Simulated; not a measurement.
CH2BBrZn: results and run times by method

CH2BBrZn has 6 atoms, and is taken here as neutral and with spin multiplicity 1. A run at the r²SCAN-D4/def2-SVP level (101 basis functions) took 3.6 s, on 1 thread of an Intel Xeon 6975P-C (Granite Rapids). Every run below took under ten seconds.

Neighbour distances: Zn–C 1.92 Å, B–C 1.30 Å, Br–H 1.40 Å, Zn–H 1.51 Å. No bond of normal length joins CHBZn and HBr, which come within 3.04 Å. Single points, run with an electronic-structure code. Hardware for each run: 1 thread of an Intel Xeon 6975P-C (Granite Rapids).

Method     Basis                     Energy (hartree)  Wall time  Notes
r²SCAN-D4  def2-SVP (101 functions)  −4416.75604       3.6 s      no search from other starts
HF         STO-3G (48 functions)     −4364.49316       3.6 s

No ratio is drawn from the two times, since the runs differ in settings.

The r²SCAN-D4/def2-SVP run was launched with:
    dft run input.yaml --threads 1 --pin off --max-ram 2610MiB --events-out events.jsonl --progress --plain --runs-dir runs

Each time is the wall time of a single run on a shared host, where other jobs can slow it. The program was a development build of December 2026, and later builds may differ in speed. Unless noted, its times include a search for a lower state from other starts. Results belong to these settings; their convergence is not shown here.
